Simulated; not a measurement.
# Li20 at 7 levels of theory: results, times and hardware

Li20 has 20 atoms, and is taken here with a charge of +1 and with spin multiplicity 2. A run at the RPA@PBE/def2-TZVP level (280 basis functions) took 29 s, on 4 threads of an Intel Xeon 6975P-C (Granite Rapids), building on an earlier run.

Neighbour distances: Li–Li 2.95 to 3.20 Å. Single points, computed with an electronic-structure code. Settings: unrestricted; no search from other starts. Each one ran with 4 threads of an Intel Xeon 6975P-C (Granite Rapids).

| Method | Basis | Energy (hartree) | Correlation energy (hartree) | Wall time | Notes |
| --- | --- | --- | --- | --- | --- |
| PBE | def2-TZVP (280 functions) | −149.86152 | – | 13 s | started from an earlier run |
| r²SCAN | def2-TZVP (280 functions) | −150.18914 | – | 64 s | started from an earlier run |
| HF | STO-3G (100 functions) | −146.71830 | – | 6.5 s |  |
| PBE0 | def2-TZVP (280 functions) | −149.93816 | – | 46 s | started from an earlier run |
| ωB97M-V | def2-TZVP (280 functions) | −150.03765 | – | 1.8 min | started from an earlier run |
| MP2 | def2-TZVP (280 functions) | −149.68315 | −0.82022 | 67 s | no frozen orbitals; started from an earlier run |
| RPA@PBE | def2-TZVP (280 functions) | −150.68013 | −1.91018 | 29 s | no frozen orbitals; started from an earlier run |

No ratio to PBE/def2-TZVP is drawn for the higher levels, because of a start from an earlier run. ⟨S²⟩ of the unrestricted determinant reaches 3.09, against 0.75 for a pure spin state.

The RPA@PBE/def2-TZVP run was launched with `dft run in.yaml --threads 4 --pin off --events-out ev --progress --plain --max-ram 8704MiB`.

Times are wall-clock times, each measured once on a host shared with other jobs, which makes it rough. The times of the program are those of a development build of December 2026. The results hold for the settings shown, and need not be converged.
